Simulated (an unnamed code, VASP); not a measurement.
# Timings for GaAs: PBE, B3LYP and more

The system is a crystal of composition GaAs. A run at the B3LYP level (2 atoms, 5×5×4 k mesh) took 22 s in the unnamed code, on one NVIDIA H100 GPU and 2 threads of an AMD EPYC 7R13 (Zen 3).

Cell: 2 atoms, space group P-6m2, edges of 3.606, 3.606 and 3.573 Å, angles of 90°, 90° and 120°, 20.12 Å³ per atom. Single points with forces and stress, computed with the unnamed code. Settings: no spin polarisation.

| Method | Basis | k mesh | Gap (eV) | Pressure (GPa) | Wall time | Hardware | Notes |
| --- | --- | --- | --- | --- | --- | --- | --- |
| PBE | PAW, 420 eV | 9×9×8 | none | −0.5 | 2.0 s | 1 thread, Intel Xeon at 2.3 GHz |  |
| r²SCAN | PAW, 500 eV | 9×9×8 | none | −2.8 | 20 s | 2 threads, Intel Xeon at 2.5 GHz (Skylake/Cascade Lake) | also bands on a path and band characters |
| HF | PAW, 420 eV | 5×5×4 | none | 2.3 | 22 s | 1 × NVIDIA H100 + 2 threads, AMD EPYC 7R13 (Zen 3) |  |
| B3LYP | PAW, 420 eV | 5×5×4 | none | 2.4 | 22 s | 1 × NVIDIA H100 + 2 threads, AMD EPYC 7R13 (Zen 3) |  |
| HSE06 | PAW, 420 eV | 5×5×4 | none | −2.5 | 37 s | 1 × NVIDIA H100 + 2 threads, AMD EPYC 7R13 (Zen 3) | also bands on a path and fields on a grid |
| PBE0 | PAW, 420 eV | 5×5×4 | none | −2.8 | 19 s | 2 threads, Arm Neoverse V1 | also fields on a grid |

No ratio to PBE is drawn for the higher levels, since the runs differ in hardware and settings.

The starting cell is the same as above. Relaxations of cell and atoms, computed with the unnamed code. Settings: plane waves to 420 eV with PAW; no spin polarisation.

| Method | k mesh | Relaxed volume (Å³/atom) | Gap (eV) | Wall time | Hardware | Notes |
| --- | --- | --- | --- | --- | --- | --- |
| PBE | 9×9×8 | 20.59 | none | 12 s | 2 threads, Arm Neoverse V2 | also fields on a grid |
| B3LYP | 5×5×4 | 21.98 | none | 2.0 min | 1 × NVIDIA H100 + 2 threads, AMD EPYC 7R13 (Zen 3) |  |

No ratio is drawn from the two times, since the runs differ in hardware and settings.

The cell is the same as at the start above. Single points with forces and stress, run with VASP 6.6.1. Settings: plane waves to 520 eV with PAW (As, Ga_d). Each one ran with 1 MPI rank on an Intel Xeon Platinum 8259CL (Cascade Lake).

| Method | k mesh | Gap (eV) | Pressure (GPa) | Notes |
| --- | --- | --- | --- | --- |
| PBE | 9×9×8 | none | −0.3 | no spin polarisation; also fields on a grid |
| r²SCAN+SOC | 7×7×6 | – | −2.6 | noncollinear spin; also populations and fields on a grid |
| r²SCANh | 5×5×4 | none | −2.9 | no spin polarisation |

r²SCAN+SOC and r²SCANh include a first step with PBE.

Each step of the r²SCANh run was launched with `mpirun -np 1 vasp_std > vasp.out`.

Each time is the wall time of a single run on a host shared with other jobs, which makes it rough. Other jobs may have used the GPU too. The times of the unnamed code are those of a development build of December 2026. The results hold for the settings shown, and need not be converged.
